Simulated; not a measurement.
CHBFNO: results and run times by method

CHBFNO has 6 atoms, and is taken here with a charge of +1 and with spin multiplicity 2. A run at the CCSD(T)/def2-TZVPP level (169 basis functions) needed 4.1 min, on 2 threads of an Arm Neoverse V1. Every run below took under five minutes.

Neighbour distances include: C–O 1.48 Å, B–F 1.30 Å, C–N 1.23 Å, B–O 1.34 Å. Single points, run with an electronic-structure code. Settings: unrestricted. Each run used 2 threads of an Arm Neoverse V1.

Method     Basis                       Energy (hartree)  Correlation energy (hartree)  Wall time  Notes
PBE-D4     def2-TZVPP (169 functions)  −292.84138        –                             3.7 s
r²SCAN-D4  def2-TZVPP (169 functions)  −293.00756        –                             10 s
B3LYP-D4   def2-TZVPP (169 functions)  −293.14880        –                             6.0 s
PBE0-D4    def2-TZVPP (169 functions)  −292.82703        –                             5.5 s
ωB97M-V    def2-TZVPP (169 functions)  −293.06077        –                             33 s
B2PLYP     def2-TZVPP (169 functions)  −292.94741        –                             12 s       5 frozen orbitals
MP2        def2-QZVPP (315 functions)  −292.62573        −0.93838                      55 s       5 frozen orbitals
CCSD(T)    def2-TZVPP (169 functions)  −292.60667        −0.93225                      4.1 min    5 frozen orbitals

No ratio to PBE-D4/def2-TZVPP is drawn for the higher levels, because of different settings or searches for a lower state.

The CCSD(T)/def2-TZVPP run was launched with:
    dft run in.yaml --threads 2 --pin off --events-out ev --progress --plain --max-ram 4352MiB

Times are wall-clock times, each measured once on a host shared with other jobs, which makes it rough. The times of the program are those of a development build of December 2026. Unless noted, its times include a search for a lower state from other starts. Results belong to these settings; their convergence is not shown here.
